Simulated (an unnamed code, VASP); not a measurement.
# RbPdI3: results and run times by method

The system is a crystal of composition RbPdI3. A relaxation of cell and atoms at the r²SCAN+rVV10 level (10 atoms, 4×4×4 k mesh) finished in 67 min in VASP, with 1 MPI rank on an Intel Xeon.

Starting cell: 10 atoms, space group I4/mcm, edges of 7.813 Å, angles of 120°, 120° and 90°, 33.73 Å³ per atom. Relaxation of cell and atoms, run with VASP 6.6.1. Settings: plane waves to 550 eV with PAW (I, Pd, Rb_sv); a 4×4×4 k mesh; no spin polarisation. r²SCAN+rVV10 took 67 min with 1 MPI rank on an Intel Xeon. Result: relaxed volume 34.68 Å³/atom, no gap.

The time of r²SCAN+rVV10 includes a first relaxation with PBE, which took 9.2 min.

Starting cell: 10 atoms, space group I4/mcm, edges of 8.610 Å, angles of 120.2°, 120.2° and 89.7°, 45.03 Å³ per atom. Relaxation of cell and atoms, run with the unnamed code. Settings: plane waves to 420 eV with PAW; a 4×4×4 k mesh; no spin polarisation; PBEsol. Result: relaxed volume 33.73 Å³/atom, no gap.

Each step of the r²SCAN+rVV10 run was launched with `mpirun -np 1 vasp_std > vasp.out`.

Each time is the wall time of a single run on a host shared with other jobs, which makes it rough. The unnamed code was a development build of December 2026. Results belong to these settings; their convergence is not shown here.
